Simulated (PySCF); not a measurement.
# What mPW1PW91 and PBE0 cost for C4H5F2PSi

C4H5F2PSi (SMILES Fc1c[pH]c(F)c1[SiH3]) has 13 atoms, and is taken here as neutral and with spin multiplicity 1. An NMR calculation at the PBE0/pcSseg-1 level (175 basis functions) took 21 s in PySCF, on 1 thread of an Arm Neoverse V2.

Neighbour distances include: C–P 1.80 to 1.83 Å, Si–C 1.88 Å, C–F 1.32 to 1.33 Å, C–C 1.35 to 1.46 Å. NMR calculations, computed with PySCF 2.14.0 (with in-house routines). Settings: pcSseg-1 (175 functions); density fitting. Hardware for each run: 1 thread of an Arm Neoverse V2.
- PBE0 (continuum solvent, dichloromethane): 21 s; mean C shielding 39.5 ppm, mean H shielding 26.43 ppm, HOMO–LUMO gap 5.46 eV
- mPW1PW91: 20 s; mean C shielding 38.7 ppm, mean H shielding 26.64 ppm, HOMO–LUMO gap 5.41 eV

No ratio is drawn from the two times, since the runs differ in settings.

Each time is the wall time of a single run on a shared host, where other jobs can slow it. The results hold for the settings shown, and need not be converged.
